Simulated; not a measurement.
# What r²SCAN and PBE0 cost for CH5Si2

CH5Si2 (SMILES C[SiH]=[SiH-]) has 8 atoms, and is taken here with a charge of −1 and with spin multiplicity 3, which need not be its ground state. A run at the PBE0/def2-TZVPD level (168 basis functions) took 5.7 s, on 2 threads of an Arm Neoverse V2. Every run below took under ten seconds.

Neighbour distances: Si–Si 2.18 Å, Si–C 1.92 Å, Si–H 1.52 to 1.55 Å, C–H 1.10 Å. Single point, computed with an electronic-structure code. Settings: def2-TZVPD (168 functions); unrestricted. PBE0 took 5.7 s on 2 threads of an Arm Neoverse V2. Result: energy −619.75367 hartree.

Another geometry was used too. Neighbour distances: Si–Si 2.19 Å, Si–C 1.92 Å, Si–H 1.52 to 1.55 Å, C–H 1.10 Å. Single point, computed with an electronic-structure code. Settings: def2-SVPD (108 functions); unrestricted; no search from other starts. r²SCAN-D4 took 2.6 s on 2 threads of an Arm Neoverse V2. Result: energy −619.73129 hartree.

The PBE0/def2-TZVPD run was launched with `dft run input.yaml --threads 2 --pin off --max-ram 4350MiB --events-out events.jsonl --progress --plain --runs-dir runs`.

Each time is the wall time of a single run on a host shared with other jobs, which makes it rough. The times of the program are those of a development build of December 2026. Unless noted, its times include a search for a lower state from other starts. Results belong to these settings; their convergence is not shown here.
